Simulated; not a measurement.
The cost of calculations on SiH3OCl4F

SiH3OCl4F has 10 atoms, and is taken here as neutral and with spin multiplicity 1. A run at the CCSD(T)/def2-TZVPP level (314 basis functions) needed 4.4 s, on one NVIDIA H100 GPU and 4 threads of an AMD EPYC 7R13 (Zen 3). Every run below took under ten seconds.

Neighbour distances: Si–Cl 2.03 to 2.54 Å, Si–O 1.73 Å, Cl–H 1.58 Å, O–H 0.97 to 1.15 Å. No bond of normal length joins SiH3OCl4 and F, which come within 1.12 Å. The geometry comes from a search for a transition state. Single points, run with an electronic-structure code.

Method     Basis                       Energy (hartree)  Correlation energy (hartree)  HOMO–LUMO gap (eV)  Wall time  Hardware                                            Notes
LDA        def2-TZVPP (314 functions)  −2299.25948       –                             –                   1.9 s      1 × NVIDIA H100 + 4 threads, AMD EPYC 7R13 (Zen 3)
PBE-D4     def2-TZVPP (314 functions)  −2306.45537       –                             –                   2.4 s      1 × NVIDIA H100 + 4 threads, AMD EPYC 7R13 (Zen 3)
B97M-V     def2-TZVPP (314 functions)  −2306.89724       –                             –                   2.0 s      1 × NVIDIA H100 + 4 threads, AMD EPYC 7R13 (Zen 3)
r²SCAN-D4  def2-TZVPP (314 functions)  −2307.29909       –                             –                   1.9 s      1 × NVIDIA H100 + 4 threads, AMD EPYC 7R13 (Zen 3)
HF         STO-3G (58 functions)       −2277.68072       –                             –                   0.30 s     4 threads, AMD EPYC 7R13 (Zen 3)
B3LYP-D4   def2-TZVPP (314 functions)  −2307.60421       –                             –                   1.4 s      1 × NVIDIA H100 + 4 threads, AMD EPYC 7R13 (Zen 3)
PBE0-D4    def2-TZVPP (314 functions)  −2306.62444       –                             7.62                1.8 s      1 × NVIDIA H100 + 4 threads, AMD EPYC 7R13 (Zen 3)
ωB97M-V    def2-TZVPP (314 functions)  −2307.35865       –                             –                   2.1 s      1 × NVIDIA H100 + 4 threads, AMD EPYC 7R13 (Zen 3)
PBE-QIDH   def2-TZVPP (314 functions)  −2306.17867       –                             –                   2.1 s      1 × NVIDIA H100 + 4 threads, AMD EPYC 7R13 (Zen 3)  27 frozen orbitals
MP2        def2-QZVPP (554 functions)  −2304.92355       −1.57216                      –                   2.8 s      1 × NVIDIA H100 + 4 threads, AMD EPYC 7R13 (Zen 3)  27 frozen orbitals
RPA@PBE    def2-TZVPP (314 functions)  −2305.44425       −2.25418                      –                   2.5 s      1 × NVIDIA H100 + 4 threads, AMD EPYC 7R13 (Zen 3)  27 frozen orbitals
CCSD(T)    def2-TZVPP (314 functions)  −2304.83652       −1.55282                      –                   4.4 s      1 × NVIDIA H100 + 4 threads, AMD EPYC 7R13 (Zen 3)  27 frozen orbitals

No ratio to PBE-D4/def2-TZVPP is drawn for the higher levels, because of different settings or a GPU on a shared host.

The CCSD(T)/def2-TZVPP run was launched with:
    dft run in.yaml --threads 4 --pin off --events-out ev --progress --plain --max-ram 46080MiB --backend cuda --devices 0, --max-vram 37GiB

Each time is the wall time of a single run on a shared host, where other jobs can slow it. Other jobs may have used the GPU too. The program was a development build of December 2026, and later builds may differ in speed. Unless noted, its times include a search for a lower state from other starts. Results belong to these settings; their convergence is not shown here.
